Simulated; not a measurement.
# What PBE and HSE06 cost for Al34CN36

The system is a supercell of composition Al34CN36 with a charge of −2 per cell. A run at the HSE06 level (71 atoms, 1×1×1 shifted k mesh) finished in 1.7 min, on 8 threads of an Intel Xeon Platinum 8259CL (Cascade Lake), building on an earlier run. Every run below took under five minutes.

Cell: 71 atoms, edges of 9.389, 9.389 and 10.035 Å, angles of 90°, 90° and 120°, 10.79 Å³ per atom. Single points with forces, computed with an electronic-structure code. Settings: a 1×1×1 shifted k mesh; no spin polarisation. Each run used 8 threads of an Intel Xeon Platinum 8259CL (Cascade Lake).
- PBE (plane waves to 420 eV with PAW (an earlier set); started from an earlier run): 8.0 s; gap 2.36 eV, largest force 0.012 eV/Å
- r²SCAN (plane waves to 500 eV with PAW (an earlier set)): 17 s; gap 2.72 eV, largest force 0.312 eV/Å
- HSE06 (plane waves to 420 eV with PAW (an earlier set); started from an earlier run; also populations and analysis of states): 1.7 min; gap 3.65 eV, largest force 0.703 eV/Å

No ratio to PBE is drawn for r²SCAN or HSE06, since the runs differ in settings. From PBE to HSE06 the gap goes from 2.36 to 3.65 eV.

The HSE06 run was launched with `dft run input.yaml --threads 8 --pin off --max-ram 19783MiB --backend cpu --events-out ev --progress --plain --runs-dir out`.

Each time is the wall time of a single run on a shared host, where other jobs can slow it. The times of the program are those of a development build of December 2026. Gaps lie between the cell's highest filled and lowest empty level on the k mesh. The 1×1×1 mesh is coarse, and a denser one would cost more. The results hold for the settings shown, and need not be converged.
